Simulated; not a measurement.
# How long does PBE0 take for TiSi5?

TiSi5 has 6 atoms, and is taken here with a charge of −1 and with spin multiplicity 2. A run at the PBE0-D4/def2-TZVPD level (263 basis functions) finished in 3.1 min, on 4 threads of an Arm Neoverse V1. Every run below took under five minutes.

Neighbour distances: Ti–Si 2.39 to 2.53 Å, Si–Si 2.38 to 2.47 Å. Single points, computed with an electronic-structure code. Settings: def2-TZVPD (263 functions); unrestricted; no search from other starts. Hardware for each run: 4 threads of an Arm Neoverse V1.

| Method | Energy (hartree) | Wall time | Notes |
| --- | --- | --- | --- |
| PBE-D4 | −2296.09351 | 29 s | started from an earlier run |
| r²SCAN-D4 | −2296.84766 | 2.4 min | started from an earlier run |
| PBE0-D4 | −2296.20588 | 3.1 min |  |

No ratio to PBE-D4 is drawn for r²SCAN-D4 or PBE0-D4, because of different settings or a start from an earlier run. The highest filled level lies above zero in at least one run, where the extra charge is then held only by the finite basis.

The PBE0-D4 run was launched with `dft run in.yaml --threads 4 --pin off --events-out ev --progress --plain --max-ram 4787MiB`.

Times are wall-clock times, each measured once on a shared host, where other jobs can slow it. The program was a development build of December 2026, and later builds may differ in speed. The results hold for the settings shown, and need not be converged.
